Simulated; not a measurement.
# How long does r²SCAN take for C2H4AlGe?

C2H4AlGe has 8 atoms, and is taken here as neutral and with spin multiplicity 2. A run at the r²SCAN-D4/def2-SVP level (98 basis functions) finished in 6.3 s, on 2 threads of an Intel Xeon at 2.5 GHz (Skylake/Cascade Lake). Every run below took under ten seconds.

Neighbour distances include: Al–Ge 2.75 Å, Ge–C 1.91 to 2.13 Å, Al–C 1.98 to 2.20 Å, C–C 1.46 Å. Single points, run with an electronic-structure code. Settings: unrestricted. Each one ran with 2 threads of an Intel Xeon at 2.5 GHz (Skylake/Cascade Lake).

| Method | Basis | Energy (hartree) | Wall time | Notes |
| --- | --- | --- | --- | --- |
| r²SCAN-D4 | def2-SVP (98 functions) | −2397.46256 | 6.3 s | no search from other starts |
| HF | STO-3G (41 functions) | −2367.74118 | 1.6 s |  |

No ratio is drawn from the two times, since the runs differ in settings.

The r²SCAN-D4/def2-SVP run was launched with `dft run input.yaml --threads 2 --pin off --max-ram 4350MiB --events-out events.jsonl --progress --plain --runs-dir runs`.

Each time is the wall time of a single run on a shared host, where other jobs can slow it. The times of the program are those of a development build of December 2026. Unless noted, its times include a search for a lower state from other starts. The results hold for the settings shown, and need not be converged.
